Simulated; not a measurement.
# C3H5GeNO at 3 levels of theory: results, times and hardware

C3H5GeNO (SMILES [GeH3][c]1cocn1) has 11 atoms, and is taken here as neutral and with spin multiplicity 1. A run at the CCSD(T)/def2-SVP level (127 basis functions) finished in 16 s, on 2 threads of an Intel Xeon 6975P-C (Granite Rapids). Every run below took under a minute.

Neighbour distances include: Ge–C 1.95 Å, C–O 1.36 to 1.37 Å, C–N 1.30 to 1.40 Å, C–C 1.38 Å. Single points, run with an electronic-structure code. Each one ran with 2 threads of an Intel Xeon 6975P-C (Granite Rapids).
- MP2 (def2-TZVPP, 273 functions; 14 frozen orbitals): 11 s; energy −2322.41272 hartree, correlation energy −1.16279 hartree
- CCSD(T) (def2-SVP, 127 functions; 14 frozen orbitals): 16 s; energy −2321.73423 hartree, correlation energy −1.03156 hartree

No cost ratio is given, since the runs differ in settings.

Another geometry was used too. Neighbour distances include: Ge–C 1.93 Å, C–O 1.34 to 1.35 Å, C–N 1.29 to 1.37 Å, C–C 1.36 Å. Single point, run with an electronic-structure code. Settings: def2-SVP (127 functions); no search from other starts. r²SCAN-D4 took 1.5 s on 2 threads of an Intel Xeon 6975P-C (Granite Rapids). Result: energy −2323.68626 hartree, HOMO–LUMO gap 5.41 eV.

The CCSD(T)/def2-SVP run was launched with `dft run input.yaml --threads 2 --pin off --max-ram 5220MiB --events-out events.jsonl --progress --plain --runs-dir runs`.

Each time is the wall time of a single run on a shared host, where other jobs can slow it. The program was a development build of December 2026, and later builds may differ in speed. Unless noted, its times include a search for a lower state from other starts. Results belong to these settings; their convergence is not shown here.
